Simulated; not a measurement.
# How long does HSE06 take for Si40CH19OCl7?

The system is a slab of composition Si40CH19OCl7. A run at the HSE06-D3(BJ) level (68 atoms, 1×1×1 k mesh) needed 7.2 s, on one NVIDIA H100 GPU and 4 threads of an AMD EPYC 7R13 (Zen 3).

Cell: 68 atoms, edges of 10.862, 10.862 and 24.070 Å, angles of 90°. Single points, run with an electronic-structure code. Settings: a 1×1×1 k mesh; no spin polarisation. Each run used one NVIDIA H100 GPU and 4 threads of an AMD EPYC 7R13 (Zen 3).
- PBE (plane waves to 420 eV with PAW; also forces): 2.1 s; gap 1.38 eV, largest force 0.284 eV/Å
- revPBE-D3(BJ) (plane waves to 420 eV with PAW; also forces): 1.9 s; gap 1.43 eV, largest force 0.303 eV/Å
- r²SCAN (plane waves to 500 eV with PAW; also forces): 4.3 s; gap 1.63 eV, largest force 0.484 eV/Å
- HSE06-D3(BJ) (plane waves to 420 eV with PAW): 7.2 s; gap 2.13 eV

No ratio to PBE is drawn for r²SCAN or HSE06-D3(BJ), since the runs differ in settings. The gap is 0.75 eV wider with HSE06-D3(BJ) than with PBE.

Times are wall-clock times, each measured once on a shared host, where other jobs can slow it. Other jobs may have used the GPU too. The program was a development build of December 2026, and later builds may differ in speed. Gaps lie between the cell's highest filled and lowest empty level on the k mesh. The results hold for the settings shown, and need not be converged.
